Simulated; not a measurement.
C2H2LiP at 2 levels of theory: results, times and hardware

C2H2LiP (SMILES [Li][PH+]=C=[CH]) has 6 atoms, and is taken here with a charge of +1 and with spin multiplicity 2. A run at the r²SCAN-D4/def2-SVP level (65 basis functions) took 1.6 s, on 2 threads of an Arm Neoverse V2.

Neighbour distances include: C–P 1.72 Å, Li–P 2.41 Å, C–C 1.21 Å, P–H 1.39 Å. Single points, run with an electronic-structure code. Settings: unrestricted. Each run used 2 threads of an Arm Neoverse V2.

Method     Basis                    Energy (hartree)  Wall time  Notes
r²SCAN-D4  def2-SVP (65 functions)  −425.72973        1.6 s      no search from other starts
HF         STO-3G (26 functions)    −420.00833        0.10 s

No cost ratio is given, since the runs differ in settings. ⟨S²⟩ of the unrestricted determinant reaches 1.09, against 0.75 for a pure spin state.

The r²SCAN-D4/def2-SVP run was launched with:
    dft run input.yaml --threads 2 --pin off --max-ram 4350MiB --events-out events.jsonl --progress --plain --runs-dir runs

Times are wall-clock times, each measured once on a shared host, where other jobs can slow it. The program was a development build of December 2026, and later builds may differ in speed. Unless noted, its times include a search for a lower state from other starts. Results belong to these settings; their convergence is not shown here.
